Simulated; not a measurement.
# The cost of calculations on W31S63Br

The system is a supercell of composition W31S63Br with a charge of −3 per cell. A run at the HSE06 level (95 atoms, 1×1×1 shifted k mesh) took 43 s, on one NVIDIA H100 GPU and 4 threads of an AMD EPYC 7R13 (Zen 3), building on an earlier run.

Cell: 95 atoms, edges of 12.508, 12.508 and 12.165 Å, angles of 90°, 90° and 120°, 17.35 Å³ per atom. Single points with forces, run with an electronic-structure code. Settings: no spin polarisation. Each run used one NVIDIA H100 GPU and 4 threads of an AMD EPYC 7R13 (Zen 3).

| Method | Basis | k mesh | Gap (eV) | Largest force (eV/Å) | Wall time | Notes |
| --- | --- | --- | --- | --- | --- | --- |
| PBE | PAW (an earlier set), 420 eV | 2×2×2 shifted | 0.25 | 0.098 | 21 s | started from an earlier run; also populations and analysis of states |
| r²SCAN | PAW (an earlier set), 500 eV | 1×1×1 shifted | 0.30 | 0.304 | 6.3 s |  |
| HSE06 | PAW (an earlier set), 420 eV | 1×1×1 shifted | 0.57 | 0.539 | 43 s | started from an earlier run; also populations and analysis of states |

No ratio to PBE is drawn for r²SCAN or HSE06, since the runs differ in settings.

Each time is the wall time of a single run on a shared host, where other jobs can slow it. Other jobs may have used the GPU too. The program was a development build of December 2026, and later builds may differ in speed. Gaps lie between the cell's highest filled and lowest empty level on the k mesh. Results belong to these settings; their convergence is not shown here.
